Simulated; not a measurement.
The cost of calculations on CH5Ga

CH5Ga has 7 atoms, and is taken here as neutral and with spin multiplicity 1. A run at the CCSD(T)/def2-TZVPP level (149 basis functions) finished in 20 s, on 2 threads of an Arm Neoverse V1. Every run below took under a minute.

Neighbour distances: Ga–H 1.68 Å, C–H 1.09 Å. No bond of normal length joins GaH and CH4, which come within 2.53 Å. Single points, run with an electronic-structure code. Each run used 2 threads of an Arm Neoverse V1.

Method     Basis                       Energy (hartree)  Correlation energy (hartree)  HOMO–LUMO gap (eV)  Wall time  Notes
LDA        def2-TZVPP (149 functions)  −1962.48988       –                             –                   1.3 s
PBE-D4     def2-TZVPP (149 functions)  −1965.59030       –                             –                   1.7 s
B97M-V     def2-TZVPP (149 functions)  −1965.57948       –                             –                   7.5 s
r²SCAN-D4  def2-TZVPP (149 functions)  −1965.90067       –                             –                   3.4 s
HF         STO-3G (28 functions)       −1941.08088       –                             –                   0.60 s
B3LYP-D4   def2-TZVPP (149 functions)  −1966.01729       –                             –                   2.2 s
PBE0-D4    def2-TZVPP (149 functions)  −1965.63788       –                             4.22                2.7 s
ωB97M-V    def2-TZVPP (149 functions)  −1965.80386       –                             –                   7.5 s
PBE-QIDH   def2-TZVPP (149 functions)  −1965.28740       –                             –                   3.3 s      10 frozen orbitals
MP2        def2-QZVPP (296 functions)  −1964.72171       −0.66745                      –                   11 s       10 frozen orbitals
RPA@PBE    def2-TZVPP (149 functions)  −1964.67841       −0.70103                      –                   3.1 s      10 frozen orbitals
CCSD(T)    def2-TZVPP (149 functions)  −1964.46206       −0.45034                      –                   20 s       10 frozen orbitals

With matching settings and hardware, PBE-QIDH/def2-TZVPP took about 2.0 times as long as PBE-D4/def2-TZVPP, RPA@PBE/def2-TZVPP about 1.9 times and CCSD(T)/def2-TZVPP about 12 times. No ratio to PBE-D4/def2-TZVPP is drawn for MP2/def2-QZVPP, since the runs differ in settings.

The CCSD(T)/def2-TZVPP run was launched with:
    dft run in.yaml --threads 2 --pin off --events-out ev --progress --plain --max-ram 4352MiB

Each time is the wall time of a single run on a host shared with other jobs, which makes it rough. The program was a development build of December 2026, and later builds may differ in speed. Unless noted, its times include a search for a lower state from other starts. Results belong to these settings; their convergence is not shown here.
